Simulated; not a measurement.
# Timings for CH5AlSi: PBE, CCSD(T) and more

CH5AlSi has 8 atoms, and is taken here as neutral and with spin multiplicity 1. A run at the CCSD(T)/def2-TZVPP level (185 basis functions) needed 19 s, on 2 threads of an Arm Neoverse V2. Every run below took under a minute.

Neighbour distances include: Al–Si 2.35 Å, Si–C 1.90 Å, Si–H 1.51 Å, Al–H 1.60 Å. Single points, computed with an electronic-structure code. Settings: def2-TZVPP (185 functions). Hardware for each run: 2 threads of an Arm Neoverse V2.

| Method | Energy (hartree) | Correlation energy (hartree) | HOMO–LUMO gap (eV) | Wall time | Notes |
| --- | --- | --- | --- | --- | --- |
| PBE-D4 | −572.65753 | – | – | 1.4 s |  |
| r²SCAN-D4 | −572.91356 | – | – | 3.2 s |  |
| B3LYP-D4 | −573.05570 | – | – | 1.9 s |  |
| PBE0-D4 | −572.71097 | – | 3.19 | 2.0 s |  |
| ωB97M-V | −572.91947 | – | – | 7.5 s |  |
| CCSD(T) | −572.01855 | −0.43991 | – | 19 s | 11 frozen orbitals |

With matching settings and hardware, r²SCAN-D4 took about 2.2 times as long as PBE-D4, ωB97M-V about 5.2 times and CCSD(T) about 13 times.

The CCSD(T) run was launched with `dft run in.yaml --threads 2 --pin off --events-out ev --progress --plain --max-ram 4352MiB`.

Times are wall-clock times, each measured once on a shared host, where other jobs can slow it. The times of the program are those of a development build of December 2026. Unless noted, its times include a search for a lower state from other starts. Results belong to these settings; their convergence is not shown here.
